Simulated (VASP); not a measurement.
How long does r²SCAN take for FeBr2?

The system is a periodic cell of composition FeBr2. A run at the r²SCAN+U level (3 atoms, 3×3×2 k mesh) needed 11 min in VASP, with 1 MPI rank on an AMD EPYC (Zen 5).

Cell: 3 atoms, edges of 3.801, 3.808 and 6.087 Å, angles of 90.1°, 88.9° and 120.9°, 25.18 Å³ per atom. Single points with forces, stress and populations, computed with VASP 6.6.1. Settings: a 3×3×2 k mesh; spin-polarised. Hardware for each run: 1 MPI rank on an AMD EPYC (Zen 5).

Method    Basis                 Gap (eV)  Pressure (GPa)  Largest force (eV/Å)  Net moment (μB)  Wall time  Notes
PBE+U     PAW (Br, Fe), 600 eV  2.25      1.3             0.461                 4.00             1.8 min    U = 4 eV on Fe; also fields on a grid
r²SCAN+U  PAW (Br, Fe), 660 eV  3.13      0.5             0.521                 4.00             11 min     U = 4 eV on Fe

No ratio is drawn from the two times, since the runs differ in settings. The time of r²SCAN+U includes a first step with PBE, which took 55 s.

Each step of the r²SCAN+U run was launched with:
    mpirun -np 1 vasp_std > vasp.out

Each time is the wall time of a single run on a host shared with other jobs, which makes it rough. Gaps are read on the k mesh, which can miss the band edges. The results hold for the settings shown, and need not be converged.
